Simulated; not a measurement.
# Timings for CH5BrFGaOSi: LDA, CCSD(T) and more

CH5BrFGaOSi has 11 atoms, and is taken here as neutral and with spin multiplicity 1. A run at the CCSD(T)/def2-TZVPP level (301 basis functions) needed 8.5 s, on one NVIDIA H100 GPU and 2 threads of an AMD EPYC 7R13 (Zen 3). Every run below took under ten seconds.

Neighbour distances include: Ga–Br 2.28 Å, Ga–F 2.17 Å, Ga–O 1.85 Å, Si–C 1.92 Å. Single points, run with an electronic-structure code. Each one ran with one NVIDIA H100 GPU and 2 threads of an AMD EPYC 7R13 (Zen 3).

| Method | Basis | Energy (hartree) | Correlation energy (hartree) | HOMO–LUMO gap (eV) | Dipole (D) | Wall time | Notes |
| --- | --- | --- | --- | --- | --- | --- | --- |
| LDA | def2-TZVPP (301 functions) | −4995.55406 | – | 4.31 | – | 2.1 s |  |
| BLYP-D4 | def2-TZVPP (301 functions) | −5004.92088 | – | 4.46 | – | 2.8 s |  |
| B97M-V | def2-TZVPP (301 functions) | −5003.88607 | – | 5.04 | – | 5.5 s |  |
| r²SCAN-D4 | def2-TZVPP (301 functions) | −5004.70271 | – | 5.09 | 2.03 | 4.1 s | also forces |
| BHLYP-D4 | def2-TZVPP (301 functions) | −5004.73370 | – | 9.08 | – | 1.8 s |  |
| HSE06-D4 | def2-TZVPP (301 functions) | −5003.94756 | – | 6.04 | – | 2.6 s |  |
| PBE0-D4 | def2-TZVPP (301 functions) | −5003.96042 | – | 6.81 | – | 3.4 s |  |
| B2PLYP | def2-TZVPP (301 functions) | −5003.84439 | – | – | – | 2.6 s | 26 frozen orbitals |
| MP2 | def2-QZVPP (569 functions) | −5001.86293 | −1.90091 | – | – | 6.5 s | 26 frozen orbitals |
| RPA@PBE | def2-TZVPP (301 functions) | −5001.74876 | −2.00390 | – | – | 3.0 s | 26 frozen orbitals |
| CCSD(T) | def2-TZVPP (301 functions) | −5001.20582 | −1.35184 | – | – | 8.5 s | 26 frozen orbitals |

No ratio to LDA/def2-TZVPP is drawn for the higher levels, because of different settings or a GPU on a shared host.

The CCSD(T)/def2-TZVPP run was launched with `dft run in.yaml --threads 2 --pin off --events-out ev --progress --plain --max-ram 22528MiB --backend cuda --devices 0, --max-vram 18GiB`.

Times are wall-clock times, each measured once on a host shared with other jobs, which makes it rough. Other jobs may have used the GPU too. The program was a development build of December 2026, and later builds may differ in speed. Unless noted, its times include a search for a lower state from other starts. The results hold for the settings shown, and need not be converged.
